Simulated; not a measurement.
# How long does r²SCAN take for CH3AlOTe?

CH3AlOTe (SMILES C[Te][Al+][O-]) has 7 atoms, and is taken here as neutral and with spin multiplicity 1. A run at the r²SCAN-D4/def2-SVP level (87 basis functions) finished in 3.3 s, on 1 thread of an Arm Neoverse V1. Every run below took under ten seconds.

Neighbour distances: Al–Te 2.55 Å, C–Te 2.19 Å, Al–O 1.56 Å, C–H 1.08 Å. Single points, run with an electronic-structure code. Each one ran with 1 thread of an Arm Neoverse V1.
- r²SCAN-D4 (def2-SVP, 87 functions; no search from other starts; core potential): 3.3 s; energy −625.44552 hartree
- HF (STO-3G, 49 functions): 0.64 s; energy −6899.11377 hartree

No ratio is drawn from the two times, since the runs differ in settings.

The r²SCAN-D4/def2-SVP run was launched with `dft run input.yaml --threads 1 --pin off --max-ram 2610MiB --events-out events.jsonl --progress --plain --runs-dir runs`.

Times are wall-clock times, each measured once on a shared host, where other jobs can slow it. The program was a development build of December 2026, and later builds may differ in speed. Unless noted, its times include a search for a lower state from other starts. The results hold for the settings shown, and need not be converged.
